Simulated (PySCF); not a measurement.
# Timings for GeHSBr3: PBE, CCSD(T) and more

GeHSBr3 has 6 atoms, and is taken here as neutral and with spin multiplicity 1. A run at the CCSD(T)/def2-TZVPP level (248 basis functions) finished in 13 min in PySCF, on 2 threads of an Intel Xeon 6975P-C (Granite Rapids).

Neighbour distances: Ge–Br 2.28 to 2.29 Å, Ge–S 2.19 Å, S–H 1.35 Å. Single points, run with PySCF 2.14.0. Settings: def2-TZVPP (248 functions); density fitting. Each one ran with 2 threads of an Intel Xeon 6975P-C (Granite Rapids).

| Method | Energy (hartree) | Correlation energy (hartree) | HOMO–LUMO gap (eV) | Dipole (D) | Wall time | Notes |
| --- | --- | --- | --- | --- | --- | --- |
| PBE-D4 | −10196.81320 | – | 3.56 | 1.12 | 20 s |  |
| SVWN5 | −10183.31467 | – | 3.41 | 1.19 | 15 s |  |
| r²SCAN-D4 | −10198.37187 | – | 4.03 | 1.17 | 27 s |  |
| B3LYP-D4 | −10198.60388 | – | 5.13 | 1.16 | 14 s |  |
| PBE0-D4 | −10197.16602 | – | 5.68 | 1.16 | 14 s |  |
| ωB97M-V | −10197.88298 | – | 9.81 | 1.18 | 54 s |  |
| PBE-QIDH | −10195.69606 | – | – | – | 14 s | 56 frozen orbitals |
| MP2 | −10191.81482 | −0.89986 | – | – | 6.6 s | 56 frozen orbitals |
| CCSD(T) | −10191.90699 | −0.99203 | – | – | 13 min | 56 frozen orbitals |

With matching settings and hardware, PBE-QIDH took about 0.74 times as long as PBE-D4, MP2 about 0.34 times and CCSD(T) about 39 times. A ratio under one can come from fewer iterations or a quieter host. MP2 gives 91 % of the correlation energy of CCSD(T).

The CCSD(T) run was launched with `python input.py`.

Times are wall-clock times, each measured once on a shared host, where other jobs can slow it. Results belong to these settings; their convergence is not shown here.
